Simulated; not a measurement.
# SiP2H2F: results and run times by method

SiP2H2F (SMILES F[Si](=[P])P) has 6 atoms, and is taken here as neutral and with spin multiplicity 2. A run at the r²SCAN-D4/def2-SVP level (78 basis functions) finished in 2.5 s, on 1 thread of an Intel Xeon 6975P-C (Granite Rapids). Every run below took under ten seconds.

Neighbour distances: Si–P 2.08 to 2.23 Å, Si–F 1.62 Å, P–H 1.39 Å. Single points, run with an electronic-structure code. Settings: unrestricted. Hardware for each run: 1 thread of an Intel Xeon 6975P-C (Granite Rapids).

| Method | Basis | Energy (hartree) | Wall time | Notes |
| --- | --- | --- | --- | --- |
| r²SCAN-D4 | def2-SVP (78 functions) | −1072.74156 | 2.5 s | no search from other starts |
| HF | STO-3G (34 functions) | −1058.58837 | 0.44 s |  |

No cost ratio is given, since the runs differ in settings. ⟨S²⟩ of the unrestricted determinant reaches 1.44, against 0.75 for a pure spin state.

The r²SCAN-D4/def2-SVP run was launched with `dft run input.yaml --threads 1 --pin off --max-ram 2610MiB --events-out events.jsonl --progress --plain --runs-dir runs`.

Each time is the wall time of a single run on a host shared with other jobs, which makes it rough. The times of the program are those of a development build of December 2026. Unless noted, its times include a search for a lower state from other starts. The results hold for the settings shown, and need not be converged.
